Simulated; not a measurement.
# CH4BFO: results and run times by method

CH4BFO (SMILES OBCF) has 8 atoms, and is taken here as neutral and with spin multiplicity 1. A run at the CCSD(T)/def2-TZVPP level (180 basis functions) took 57 s, on 2 threads of an Arm Neoverse V1. Every run below took under a minute.

Neighbour distances include: C–F 1.39 Å, B–O 1.35 Å, B–C 1.57 Å, O–H 0.96 Å. Single points, run with an electronic-structure code. Hardware for each run: 2 threads of an Arm Neoverse V1.

| Method | Basis | Energy (hartree) | Correlation energy (hartree) | HOMO–LUMO gap (eV) | Dipole (D) | Wall time | Notes |
| --- | --- | --- | --- | --- | --- | --- | --- |
| LDA | def2-TZVPP (180 functions) | −238.72826 | – | 5.52 | – | 1.1 s |  |
| revPBE-D4 | def2-TZVPP (180 functions) | −240.50050 | – | 5.74 | – | 1.8 s |  |
| B97M-V | def2-TZVPP (180 functions) | −240.51841 | – | 6.49 | – | 8.5 s |  |
| r²SCAN-D4 | def2-TZVPP (180 functions) | −240.44684 | – | 6.41 | 2.44 | 4.2 s | also forces |
| HSE06-D4 | def2-TZVPP (180 functions) | −240.29773 | – | 7.50 | – | 2.5 s |  |
| PBE0-D4 | def2-TZVPP (180 functions) | −240.30958 | – | 8.29 | – | 2.3 s |  |
| ωB97X-V | def2-TZVPP (180 functions) | −240.49180 | – | 13.00 | – | 7.0 s |  |
| B2PLYP | def2-TZVPP (180 functions) | −240.40502 | – | – | – | 3.8 s | 4 frozen orbitals |
| MP2 | def2-QZVPP (348 functions) | −240.15768 | −0.81939 | – | – | 16 s | 4 frozen orbitals |
| RPA@PBE | def2-TZVPP (180 functions) | −240.48704 | −1.20322 | – | – | 4.5 s | 4 frozen orbitals |
| CCSD(T) | def2-TZVPP (180 functions) | −240.13516 | −0.80799 | – | – | 57 s | 4 frozen orbitals |

At the same numerical settings on the same kind of machine, B2PLYP/def2-TZVPP took about 3.6 times as long as LDA/def2-TZVPP, RPA@PBE/def2-TZVPP about 4.2 times and CCSD(T)/def2-TZVPP about 54 times. No ratio to LDA/def2-TZVPP is drawn for r²SCAN-D4/def2-TZVPP or MP2/def2-QZVPP, since the runs differ in settings.

The CCSD(T)/def2-TZVPP run was launched with `dft run in.yaml --threads 2 --pin off --events-out ev --progress --plain --max-ram 4352MiB`.

Each time is the wall time of a single run on a host shared with other jobs, which makes it rough. The times of the program are those of a development build of December 2026. Unless noted, its times include a search for a lower state from other starts. The results hold for the settings shown, and need not be converged.
